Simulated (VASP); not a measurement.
# Zr4Ag: results and run times by method

The system is a crystal of composition Zr4Ag. A run at the r²SCAN level (5 atoms, 10×10×10 k mesh) needed 27 min in VASP, with 1 MPI rank on an Intel Xeon.

Cell: 5 atoms, space group I4/mmm, edges of 5.785 Å, angles of 96.5°, 96.5° and 140.6°, 23.14 Å³ per atom. Single points with forces and stress, computed with VASP 6.6.1. Settings: plane waves to 520 eV with PAW (Ag, Zr_sv); a 10×10×10 k mesh; no spin polarisation.

| Method | Gap (eV) | Pressure (GPa) | Wall time | Hardware | Notes |
| --- | --- | --- | --- | --- | --- |
| PBE | none | 0.0 | 14 min | 1 MPI rank, Intel Xeon Platinum 8488C (Sapphire Rapids) |  |
| r²SCAN | none | −0.7 | 27 min | 1 MPI rank, Intel Xeon | also fields on a grid |

No cost ratio is given, since the runs differ in hardware and settings. The time of r²SCAN includes a first step with PBE, which took 6.1 min.

Each step of the r²SCAN run was launched with `mpirun -np 1 vasp_std > vasp.out`.

Each time is the wall time of a single run on a host shared with other jobs, which makes it rough. Results belong to these settings; their convergence is not shown here.
